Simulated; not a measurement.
# What PBE and PBE0 cost for CH20Si10

CH20Si10 has 31 atoms, and is taken here with a charge of +1 and with spin multiplicity 2. A run at the PBE0-D4/def2-SVP level (294 basis functions) needed 12 s, on 4 threads of an AMD EPYC 9R45 (Zen 5), building on an earlier run. Every run below took under a minute.

Neighbour distances: Si–Si 2.33 to 2.41 Å, Si–C 1.89 Å, Si–H 1.50 to 1.51 Å, C–H 1.11 Å. Single points, run with an electronic-structure code. Settings: def2-SVP (294 functions); unrestricted; no search from other starts; started from an earlier run. Each run used 4 threads of an AMD EPYC 9R45 (Zen 5).

| Method | Energy (hartree) | Wall time |
| --- | --- | --- |
| PBE-D4 | −2942.36649 | 6.0 s |
| PBE0-D4 | −2942.67021 | 12 s |

No cost ratio is given, because of a start from an earlier run.

The PBE0-D4 run was launched with `dft run in.yaml --threads 4 --pin off --events-out ev --progress --plain --max-ram 6963MiB`.

Times are wall-clock times, each measured once on a shared host, where other jobs can slow it. The program was a development build of December 2026, and later builds may differ in speed. The results hold for the settings shown, and need not be converged.
